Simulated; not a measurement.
# What HF and r²SCAN cost for Si3O

Si3O (SMILES O=[Si]=[Si]=[Si]) has 4 atoms, and is taken here as neutral and with spin multiplicity 1. A run at the r²SCAN-D4/def2-SVP level (68 basis functions) needed 7.2 s, on 1 thread of an AMD EPYC (Zen 3). Every run below took under ten seconds.

Neighbour distances: Si–Si 2.19 to 2.29 Å, Si–O 1.54 Å. Single points, run with an electronic-structure code. Each run used 1 thread of an AMD EPYC (Zen 3).

| Method | Basis | Energy (hartree) | HOMO–LUMO gap (eV) | Wall time | Notes |
| --- | --- | --- | --- | --- | --- |
| r²SCAN-D4 | def2-SVP (68 functions) | −943.11526 | 0.53 | 7.2 s | no search from other starts |
| HF | STO-3G (32 functions) | −930.37053 | – | 3.6 s |  |

No ratio is drawn from the two times, since the runs differ in settings. A busy host probably lengthened the run of HF/STO-3G.

The r²SCAN-D4/def2-SVP run was launched with `dft run input.yaml --threads 1 --pin off --max-ram 2610MiB --events-out events.jsonl --progress --plain --runs-dir runs`.

Each time is the wall time of a single run on a shared host, where other jobs can slow it. The times of the program are those of a development build of December 2026. Unless noted, its times include a search for a lower state from other starts. The results hold for the settings shown, and need not be converged.
